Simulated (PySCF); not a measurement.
# C9H16O2Si4 at 2 levels of theory: results, times and hardware

C9H16O2Si4 (SMILES C[SiH](O)C#C[SiH2]C#C[SiH](C)C#C[SiH](C)O) has 31 atoms, and is taken here as neutral and with spin multiplicity 1. An NMR calculation at the CAM-B3LYP/6-31G* level (258 basis functions) needed 2.8 min in PySCF, on 1 thread of an Arm Neoverse V1. Every run below took under five minutes.

Neighbour distances include: Si–O 1.62 to 1.65 Å, Si–C 1.85 to 1.90 Å, C–C 1.21 Å, Si–H 1.46 to 1.47 Å. NMR calculations, computed with PySCF 2.14.0 (with in-house routines). Settings: 6-31G* (258 functions); density fitting. Each one ran with 1 thread of an Arm Neoverse V1.

| Method | Mean C shielding (ppm) | Mean H shielding (ppm) | HOMO–LUMO gap (eV) | Wall time |
| --- | --- | --- | --- | --- |
| BLYP | 121.6 | 30.44 | 4.60 | 2.6 min |
| CAM-B3LYP | 125.0 | 30.44 | 9.13 | 2.8 min |

With matching settings and hardware, CAM-B3LYP took about 1.1 times as long as BLYP.

Times are wall-clock times, each measured once on a shared host, where other jobs can slow it. The results hold for the settings shown, and need not be converged.
